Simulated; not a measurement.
# Timings for CH2BrFO2Si: BLYP, CCSD(T) and more

CH2BrFO2Si has 8 atoms, and is taken here as neutral and with spin multiplicity 1. A run at the CCSD(T)/def2-TZVPP level (242 basis functions) needed 89 s, on 4 threads of an Arm Neoverse V2.

Neighbour distances include: C–Br 1.95 Å, Si–O 1.68 Å, Si–C 2.14 Å, C–F 1.33 Å. Single points, run with an electronic-structure code. Each run used 4 threads of an Arm Neoverse V2.

| Method | Basis | Energy (hartree) | Correlation energy (hartree) | HOMO–LUMO gap (eV) | Dipole (D) | Wall time | Notes |
| --- | --- | --- | --- | --- | --- | --- | --- |
| BLYP-D4 | def2-TZVPP (242 functions) | −3153.43501 | – | 4.85 | – | 2.4 s |  |
| revPBE-D4 | def2-TZVPP (242 functions) | −3153.08220 | – | 4.94 | – | 2.4 s |  |
| B97M-V | def2-TZVPP (242 functions) | −3152.82112 | – | 5.54 | – | 9.5 s |  |
| r²SCAN-D4 | def2-TZVPP (242 functions) | −3153.26939 | – | 5.60 | 3.33 | 6.0 s | also forces |
| BHLYP-D4 | def2-TZVPP (242 functions) | −3153.30604 | – | 9.27 | – | 4.4 s |  |
| HSE06-D4 | def2-TZVPP (242 functions) | −3152.71413 | – | 6.38 | – | 4.5 s |  |
| PBE0-D4 | def2-TZVPP (242 functions) | −3152.72862 | – | 7.16 | – | 4.1 s |  |
| B2PLYP | def2-TZVPP (242 functions) | −3152.75701 | – | – | – | 6.5 s | 18 frozen orbitals |
| MP2 | def2-QZVPP (447 functions) | −3151.46685 | −1.65706 | – | – | 25 s | 18 frozen orbitals |
| RPA@PBE | def2-TZVPP (242 functions) | −3151.56692 | −1.91568 | – | – | 6.0 s | 18 frozen orbitals |
| CCSD(T) | def2-TZVPP (242 functions) | −3151.05894 | −1.32088 | – | – | 89 s | 18 frozen orbitals |

With matching settings and hardware, B2PLYP/def2-TZVPP took about 2.7 times as long as BLYP-D4/def2-TZVPP, RPA@PBE/def2-TZVPP about 2.5 times and CCSD(T)/def2-TZVPP about 37 times. No ratio to BLYP-D4/def2-TZVPP is drawn for r²SCAN-D4/def2-TZVPP or MP2/def2-QZVPP, since the runs differ in settings.

The CCSD(T)/def2-TZVPP run was launched with `dft run in.yaml --threads 4 --pin off --events-out ev --progress --plain --max-ram 10444MiB`.

Times are wall-clock times, each measured once on a host shared with other jobs, which makes it rough. The times of the program are those of a development build of December 2026. Unless noted, its times include a search for a lower state from other starts. The results hold for the settings shown, and need not be converged.
